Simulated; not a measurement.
# Al3H3O3Br6: results and run times by method

Al3H3O3Br6 has 15 atoms, and is taken here as neutral and with spin multiplicity 3, which need not be its ground state. A run at the r²SCAN-D4/def2-SVP level (303 basis functions) took 2.7 min, on 4 threads of an Arm Neoverse V2, building on an earlier run.

Neighbour distances: Al–Br 2.24 to 2.27 Å, Al–O 1.85 Å, O–H 0.97 Å. Single points, computed with an electronic-structure code. Settings: def2-SVP (303 functions); unrestricted; no search from other starts. Each one ran with 4 threads of an Arm Neoverse V2.

| Method | Energy (hartree) | Wall time | Notes |
| --- | --- | --- | --- |
| PBE-D4 | −16395.02979 | 66 s |  |
| r²SCAN-D4 | −16397.75973 | 2.7 min | started from an earlier run |

No cost ratio is given, since the runs differ in settings.

The r²SCAN-D4 run was launched with `dft run in.yaml --threads 4 --pin off --events-out ev --progress --plain --max-ram 6963MiB`.

Times are wall-clock times, each measured once on a shared host, where other jobs can slow it. The program was a development build of December 2026, and later builds may differ in speed. Results belong to these settings; their convergence is not shown here.
